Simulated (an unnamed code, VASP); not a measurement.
# TiO2 at 2 levels of theory: results, times and hardware

The system is a crystal of composition TiO2. A relaxation of cell and atoms at the r²SCAN level (12 atoms, 6×4×6 k mesh) took 22 min in the unnamed code, on 2 threads of a virtual AMD Turin (Zen 5).

Starting cell: 12 atoms, space group C222_1, edges of 5.526, 9.199 and 5.665 Å, angles of 90°, 119.2° and 90°, 20.94 Å³ per atom. Relaxation of cell and atoms, run with the unnamed code. Settings: plane waves to 500 eV with PAW; a 6×4×6 k mesh; no spin polarisation. r²SCAN took 22 min on 2 threads of a virtual AMD Turin (Zen 5). Result: relaxed volume 24.20 Å³/atom, gap 3.81 eV.

Another cell: 12 atoms, space group C222_1, edges of 5.933, 9.679 and 5.941 Å, angles of 90°, 120° and 90°, 24.63 Å³ per atom. Single point with forces, stress and fields on a grid, computed with VASP 6.6.1. Settings: plane waves to 600 eV with PAW (O, Ti_sv); a 6×4×6 k mesh; no spin polarisation; PBE. Result: gap 3.26 eV, pressure 0.2 GPa.

The r²SCAN run was launched with `dft run input.yaml --threads 2 --pin off --max-ram 5120MiB --backend cpu --events-out ev --progress --plain --runs-dir out`.

Each time is the wall time of a single run on a shared host, where other jobs can slow it. The unnamed code was a development build of December 2026, and later builds may differ in speed. Gaps are read on the k mesh, which can miss the band edges. Results belong to these settings; their convergence is not shown here.
